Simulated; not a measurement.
# What HF and r²SCAN cost for CH2Ge3

CH2Ge3 (SMILES [Ge]=[C]=[Ge]=[GeH2]) has 6 atoms, and is taken here as neutral and with spin multiplicity 1. A run at the r²SCAN-D4/def2-SVP level (120 basis functions) took 2.1 s, on 2 threads of an Arm Neoverse V2. Every run below took under ten seconds.

Neighbour distances: Ge–Ge 2.54 Å, Ge–C 1.79 to 1.80 Å, Ge–H 1.62 Å. Single points, computed with an electronic-structure code. Each run used 2 threads of an Arm Neoverse V2.
- r²SCAN-D4 (def2-SVP, 120 functions; no search from other starts): 2.1 s; energy −6269.35754 hartree
- HF (STO-3G, 61 functions): 0.64 s; energy −6193.59323 hartree

No ratio is drawn from the two times, since the runs differ in settings.

The r²SCAN-D4/def2-SVP run was launched with `dft run input.yaml --threads 2 --pin off --max-ram 4350MiB --events-out events.jsonl --progress --plain --runs-dir runs`.

Each time is the wall time of a single run on a shared host, where other jobs can slow it. The program was a development build of December 2026, and later builds may differ in speed. Unless noted, its times include a search for a lower state from other starts. Results belong to these settings; their convergence is not shown here.
